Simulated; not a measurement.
# C6H7F5O2Ti at 12 levels of theory: results, times and hardware

C6H7F5O2Ti (SMILES CC1=CC(C(F)(F)F)=[O+][Ti-]([CH3])([F])([F])[O]1) has 21 atoms, and is taken here as neutral and with spin multiplicity 1. A run at the CCSD(T)/def2-TZVPP level (565 basis functions) took 1.9 min, on one NVIDIA H100 GPU and 11 threads of an AMD EPYC 7R13 (Zen 3). Every run below took under ten minutes.

Neighbour distances include: Ti–F 1.75 to 1.77 Å, Ti–O 1.97 to 2.05 Å, Ti–C 2.06 Å, C–F 1.33 Å. Single points, run with an electronic-structure code.

| Method | Basis | Energy (hartree) | Correlation energy (hartree) | HOMO–LUMO gap (eV) | Dipole (D) | Wall time | Hardware | Notes |
| --- | --- | --- | --- | --- | --- | --- | --- | --- |
| BLYP-D4 | def2-TZVPP (565 functions) | −1732.53260 | – | 3.01 | – | 2.2 s | 1 × NVIDIA H100 + 11 threads, AMD EPYC 7R13 (Zen 3) |  |
| revPBE-D4 | def2-TZVPP (565 functions) | −1732.28184 | – | 3.04 | – | 2.5 s | 1 × NVIDIA H100 + 11 threads, AMD EPYC 7R13 (Zen 3) |  |
| B97M-V | def2-TZVPP (565 functions) | −1732.18285 | – | 3.59 | – | 3.1 s | 1 × NVIDIA H100 + 11 threads, AMD EPYC 7R13 (Zen 3) |  |
| r²SCAN-D4 | def2-TZVPP (565 functions) | −1732.18703 | – | 3.39 | 4.88 | 3.0 s | 1 × NVIDIA H100 + 11 threads, AMD EPYC 7R13 (Zen 3) | also forces |
| HSE06-D4 | def2-TZVPP (565 functions) | −1731.44928 | – | 4.49 | – | 2.7 s | 1 × NVIDIA H100 + 11 threads, AMD EPYC 7R13 (Zen 3) |  |
| LC-ωPBE | def2-TZVPP (565 functions) | −1731.88364 | – | 10.03 | – | 2.8 s | 1 × NVIDIA H100 + 11 threads, AMD EPYC 7R13 (Zen 3) |  |
| PBE0-D4 | def2-TZVPP (565 functions) | −1731.49794 | – | 5.27 | – | 2.3 s | 1 × NVIDIA H100 + 11 threads, AMD EPYC 7R13 (Zen 3) |  |
| B2PLYP | def2-TZVPP (565 functions) | −1731.87047 | – | – | – | 4.2 s | 1 × NVIDIA H100 + 11 threads, AMD EPYC 7R13 (Zen 3) | 18 frozen orbitals |
| MP2 | def2-QZVPP (1044 functions) | −1730.60656 | −3.35339 | – | – | 7.0 s | 1 × NVIDIA H100 + 11 threads, AMD EPYC 7R13 (Zen 3) | 18 frozen orbitals |
| RPA@PBE | def2-TZVPP (565 functions) | −1731.72366 | −4.76380 | – | – | 6.0 s | 1 × NVIDIA H100 + 11 threads, AMD EPYC 7R13 (Zen 3) | 18 frozen orbitals |
| CCSD(T) | def2-TZVPP (565 functions) | −1730.45982 | −3.25996 | – | – | 1.9 min | 1 × NVIDIA H100 + 11 threads, AMD EPYC 7R13 (Zen 3) | 18 frozen orbitals |
| CCSDT | STO-3G (90 functions) | −1707.30765 | −0.76444 | – | – | 8.1 min | 11 threads, AMD EPYC 7R13 (Zen 3) | 18 frozen orbitals |

No ratio to BLYP-D4/def2-TZVPP is drawn for the higher levels, because of different hardware or settings or a GPU on a shared host.

The CCSD(T)/def2-TZVPP run was launched with `dft run in.yaml --threads 11 --pin off --events-out ev --progress --plain --max-ram 166912MiB --backend cuda --devices 0, --max-vram 75GiB`.

Times are wall-clock times, each measured once on a shared host, where other jobs can slow it. The times of the program are those of a development build of December 2026. Unless noted, its times include a search for a lower state from other starts. Results belong to these settings; their convergence is not shown here.
